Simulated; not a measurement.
# What r²SCAN and CCSD(T) cost for Si2PH6

Si2PH6 (SMILES [SiH2]P[SiH3]) has 9 atoms, and is taken here as neutral and with spin multiplicity 2. A run at the CCSD(T)/def2-SVP level (84 basis functions) took 5.7 s, on 2 threads of an Arm Neoverse V1. Every run below took under ten seconds.

Neighbour distances: Si–P 2.25 to 2.27 Å, P–H 1.43 Å, Si–H 1.49 to 1.50 Å. Single points, run with an electronic-structure code. Settings: unrestricted. Hardware for each run: 2 threads of an Arm Neoverse V1.
- MP2 (def2-TZVPP, 210 functions; 15 frozen orbitals): 5.4 s; energy −922.48851 hartree, correlation energy −0.39202 hartree
- CCSD(T) (def2-SVP, 84 functions; 15 frozen orbitals): 5.7 s; energy −922.15188 hartree, correlation energy −0.37990 hartree

No cost ratio is given, since the runs differ in settings.

Another geometry was used too. Neighbour distances: Si–P 2.22 to 2.23 Å, P–H 1.38 Å, Si–H 1.46 to 1.47 Å. Single point, run with an electronic-structure code. Settings: def2-SVP (84 functions); unrestricted; no search from other starts. r²SCAN-D4 took 2.5 s on 2 threads of an Arm Neoverse V1. Result: energy −923.52813 hartree.

The CCSD(T)/def2-SVP run was launched with `dft run input.yaml --threads 2 --pin off --max-ram 4350MiB --events-out events.jsonl --progress --plain --runs-dir runs`.

Times are wall-clock times, each measured once on a host shared with other jobs, which makes it rough. The program was a development build of December 2026, and later builds may differ in speed. Unless noted, its times include a search for a lower state from other starts. Results belong to these settings; their convergence is not shown here.
